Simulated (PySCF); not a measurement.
# SeS5: results and run times by method

SeS5 has 6 atoms, and is taken here as neutral and with spin multiplicity 1. A run at the B3LYP/6-31G* level (122 basis functions) finished in 3.8 min in PySCF, on 1 thread of an Intel Xeon at 2.5 GHz (Skylake/Cascade Lake). Every run below took under five minutes.

Neighbour distances: Se–S 2.17 Å, S–S 2.03 to 2.18 Å. Single points with forces, computed with PySCF 2.14.0. Each run used 1 thread of an Intel Xeon at 2.5 GHz (Skylake/Cascade Lake).
- PBE (def2-SVP, 122 functions): 1.7 min; energy −4390.42001 hartree, HOMO–LUMO gap 2.10 eV, dipole 0.92 D
- HF (def2-SVP, 122 functions): 44 s; energy −4386.53369 hartree, HOMO–LUMO gap 10.42 eV, dipole 0.83 D
- B3LYP (6-31G*, 122 functions): 3.8 min; energy −4392.22388 hartree, HOMO–LUMO gap 3.61 eV, dipole 0.94 D
- PBE0 (def2-SVP, 122 functions): 97 s; energy −4390.63432 hartree, HOMO–LUMO gap 4.11 eV, dipole 0.91 D

With matching settings and hardware, PBE0/def2-SVP took about as long as PBE/def2-SVP. No ratio to PBE/def2-SVP is drawn for B3LYP/6-31G*, since the runs differ in settings.

The B3LYP/6-31G* run was launched with `OMP_NUM_THREADS=1 python job.py`.

Times are wall-clock times, each measured once on a host shared with other jobs, which makes it rough. The results hold for the settings shown, and need not be converged.
